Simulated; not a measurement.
# What HF and r²SCAN cost for GaSnHSO

GaSnHSO has 5 atoms, and is taken here as neutral and with spin multiplicity 1. A run at the r²SCAN-D4/def2-SVP level (95 basis functions) needed 3.9 s, on 1 thread of an Arm Neoverse V1. Every run below took under ten seconds.

Neighbour distances include: Sn–S 2.47 Å, Sn–O 2.29 Å, Ga–S 2.55 Å, Ga–O 1.92 Å. Single points, computed with an electronic-structure code. Each run used 1 thread of an Arm Neoverse V1.
- r²SCAN-D4 (def2-SVP, 95 functions; no search from other starts; core potential): 3.9 s; energy −2612.76142 hartree
- HF (STO-3G, 60 functions): 5.4 s; energy −8331.71433 hartree

No ratio is drawn from the two times, since the runs differ in settings.

The r²SCAN-D4/def2-SVP run was launched with `dft run input.yaml --threads 1 --pin off --max-ram 2610MiB --events-out events.jsonl --progress --plain --runs-dir runs`.

Times are wall-clock times, each measured once on a shared host, where other jobs can slow it. The times of the program are those of a development build of December 2026. Unless noted, its times include a search for a lower state from other starts. The results hold for the settings shown, and need not be converged.
